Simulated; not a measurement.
# C2H3F3S: results and run times by method

C2H3F3S has 9 atoms, and is taken here with a charge of +1 and with spin multiplicity 2. A run at the CCSD(T)/cc-pVDZ level (103 basis functions) took 5.3 min, on 1 thread of an Arm Neoverse V2. Every run below took under ten minutes.

Neighbour distances: C–S 1.80 Å, C–F 1.33 to 1.34 Å, C–H 1.09 Å. Single points, computed with an electronic-structure code. Settings: cc-pVDZ (103 functions); unrestricted. Hardware for each run: 1 thread of an Arm Neoverse V2.

| Method | Energy (hartree) | Correlation energy (hartree) | Wall time | Notes |
| --- | --- | --- | --- | --- |
| PBE | −774.85025 | – | 19 s |  |
| revPBE | −775.20600 | – | 19 s |  |
| r²SCAN | −775.20686 | – | 43 s |  |
| HF | −773.00931 | – | 7.8 s |  |
| B3LYP | −775.40446 | – | 22 s |  |
| BHLYP | −775.23096 | – | 26 s |  |
| PBE0 | −774.88534 | – | 24 s |  |
| MP2 | −773.94895 | −0.93963 | 9.0 s | 10 frozen orbitals |
| CCSD(T) | −774.01290 | −1.00359 | 5.3 min | 10 frozen orbitals |

No ratio to PBE is drawn for the higher levels, because of different settings or searches for a lower state. MP2 gives 94 % of the correlation energy of CCSD(T).

The CCSD(T) run was launched with `dft run in.yaml --threads 1 --pin off --max-ram 2610MiB --events-out events.jsonl --progress --plain --runs-dir runs`.

Times are wall-clock times, each measured once on a host shared with other jobs, which makes it rough. The times of the program are those of a development build of December 2026. Unless noted, its times include a search for a lower state from other starts. The results hold for the settings shown, and need not be converged.
